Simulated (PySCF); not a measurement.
C6H12O2Si: results and run times by method

C6H12O2Si (SMILES CC(C)=C(C)[SiH2]OC=O) has 21 atoms, and is taken here as neutral and with spin multiplicity 1. An NMR calculation at the PBE0/pcSseg-1 level (220 basis functions) took 1.7 min in PySCF, on 1 thread of an Arm Neoverse N1. Every run below took under five minutes.

Neighbour distances include: Si–O 1.69 Å, Si–C 1.88 Å, C–O 1.19 to 1.30 Å, C–C 1.34 to 1.51 Å. NMR calculation, run with PySCF 2.14.0 (with in-house routines). Settings: 6-31G* (154 functions); density fitting. B3LYP took 23 s on 1 thread of an Arm Neoverse V2. Result: mean C shielding 111.9 ppm, mean H shielding 29.60 ppm, HOMO–LUMO gap 6.16 eV.

Another geometry was used too. Neighbour distances include: Si–O 1.68 Å, Si–C 1.88 Å, C–O 1.19 to 1.30 Å, C–C 1.34 to 1.51 Å. NMR calculation with field gradients and fields on a grid, run with PySCF 2.14.0 (with in-house routines). Settings: pcSseg-1 (220 functions); density fitting. PBE0 took 1.7 min on 1 thread of an Arm Neoverse N1. Result: mean C shielding 99.8 ppm, mean H shielding 28.81 ppm, HOMO–LUMO gap 6.77 eV.

Each time is the wall time of a single run on a host shared with other jobs, which makes it rough. Results belong to these settings; their convergence is not shown here.
